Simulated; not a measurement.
# TaInSe2: results and run times by method

The system is a crystal of composition TaInSe2. A run at the r²SCAN level (4 atoms, 15×15×6 k mesh) needed 4.2 min, on 1 thread of an Arm Neoverse V2. Every run below took under five minutes.

Cell: 4 atoms, space group P-6m2, edges of 3.391, 3.391 and 9.301 Å, angles of 90°, 90° and 120°, 23.15 Å³ per atom. Single points with forces, stress, bands on a path, DOS, Bader charges and populations, computed with an electronic-structure code. Settings: a 15×15×6 k mesh; no spin polarisation. Each run used 1 thread of an Arm Neoverse V2.
- LDA (plane waves to 420 eV with PAW; also fields on a grid): 2.7 min; no gap, pressure −3.1 GPa, largest force 0.410 eV/Å
- PBE-D3(BJ) (plane waves to 420 eV with PAW; also fields on a grid): 2.2 min; no gap, pressure 0.0 GPa, largest force 0.001 eV/Å
- r²SCAN (plane waves to 500 eV with PAW): 4.2 min; no gap, pressure 1.2 GPa, largest force 0.162 eV/Å

No ratio to PBE-D3(BJ) is drawn for r²SCAN, since the runs differ in settings.

The r²SCAN run was launched with `dft run input.yaml --threads 1 --pin off --max-ram 2560MiB --backend cpu --events-out ev --progress --plain --runs-dir out`.

Each time is the wall time of a single run on a host shared with other jobs, which makes it rough. The times of the program are those of a development build of December 2026. The results hold for the settings shown, and need not be converged.
